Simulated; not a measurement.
# C2H3NSe: results and run times by method

C2H3NSe (SMILES NC#C[SeH]) has 7 atoms, and is taken here as neutral and with spin multiplicity 1. A run at the CCSD(T)/def2-TZVPP level (183 basis functions) took 66 s, on 2 threads of an AMD EPYC 7B13 (Zen 3).

Neighbour distances include: C–Se 1.81 Å, C–N 1.33 Å, C–C 1.21 Å, Se–H 1.48 Å. Single points, computed with an electronic-structure code. Hardware for each run: 2 threads of an AMD EPYC 7B13 (Zen 3).

| Method | Basis | Energy (hartree) | Correlation energy (hartree) | HOMO–LUMO gap (eV) | Dipole (D) | Wall time | Notes |
| --- | --- | --- | --- | --- | --- | --- | --- |
| BLYP-D4 | def2-TZVPP (183 functions) | −2534.30216 | – | 4.47 | – | 1.8 s |  |
| revPBE-D4 | def2-TZVPP (183 functions) | −2534.07904 | – | 4.57 | – | 1.7 s |  |
| B97M-V | def2-TZVPP (183 functions) | −2533.84939 | – | 5.05 | – | 6.5 s |  |
| r²SCAN-D4 | def2-TZVPP (183 functions) | −2534.20732 | – | 5.06 | 2.24 | 3.8 s | also forces |
| BHLYP-D4 | def2-TZVPP (183 functions) | −2534.20531 | – | 8.38 | – | 2.5 s |  |
| HSE06-D4 | def2-TZVPP (183 functions) | −2533.85360 | – | 5.78 | – | 2.5 s |  |
| PBE0-D4 | def2-TZVPP (183 functions) | −2533.85779 | – | 6.56 | – | 4.4 s |  |
| PBE-QIDH | def2-TZVPP (183 functions) | −2533.51208 | – | – | – | 5.5 s | 12 frozen orbitals |
| MP2 | def2-QZVPP (350 functions) | −2532.92076 | −1.11861 | – | – | 15 s | 12 frozen orbitals |
| RPA@PBE | def2-TZVPP (183 functions) | −2532.91088 | −1.21001 | – | – | 3.7 s | 12 frozen orbitals |
| CCSD(T) | def2-TZVPP (183 functions) | −2532.58258 | −0.83352 | – | – | 66 s | 12 frozen orbitals |

With matching settings and hardware, PBE-QIDH/def2-TZVPP took about 3.1 times as long as BLYP-D4/def2-TZVPP, RPA@PBE/def2-TZVPP about 2.1 times and CCSD(T)/def2-TZVPP about 38 times. No ratio to BLYP-D4/def2-TZVPP is drawn for r²SCAN-D4/def2-TZVPP or MP2/def2-QZVPP, since the runs differ in settings.

The CCSD(T)/def2-TZVPP run was launched with `dft run in.yaml --threads 2 --pin off --events-out ev --progress --plain --max-ram 4352MiB`.

Times are wall-clock times, each measured once on a host shared with other jobs, which makes it rough. The times of the program are those of a development build of December 2026. Unless noted, its times include a search for a lower state from other starts. The results hold for the settings shown, and need not be converged.
